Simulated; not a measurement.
# What HF and r²SCAN cost for CH2CaMgSi

CH2CaMgSi has 6 atoms, and is taken here as neutral and with spin multiplicity 1. A run at the r²SCAN-D4/def2-SVP level (84 basis functions) needed 2.6 s, on 1 thread of an Intel Xeon Platinum 8375C (Ice Lake). Every run below took under ten seconds.

Neighbour distances include: Ca–Si 2.79 Å, Ca–Mg 2.81 Å, Ca–C 2.39 Å, Si–C 1.74 Å. Single points, computed with an electronic-structure code. Each one ran with 1 thread of an Intel Xeon Platinum 8375C (Ice Lake).

| Method | Basis | Energy (hartree) | Wall time | Notes |
| --- | --- | --- | --- | --- |
| r²SCAN-D4 | def2-SVP (84 functions) | −1205.93252 | 2.6 s | no search from other starts |
| HF | STO-3G (38 functions) | −1190.97317 | 0.40 s |  |

No ratio is drawn from the two times, since the runs differ in settings.

The r²SCAN-D4/def2-SVP run was launched with `dft run input.yaml --threads 1 --pin off --max-ram 2610MiB --events-out events.jsonl --progress --plain --runs-dir runs`.

Times are wall-clock times, each measured once on a shared host, where other jobs can slow it. The times of the program are those of a development build of December 2026. Unless noted, its times include a search for a lower state from other starts. The results hold for the settings shown, and need not be converged.
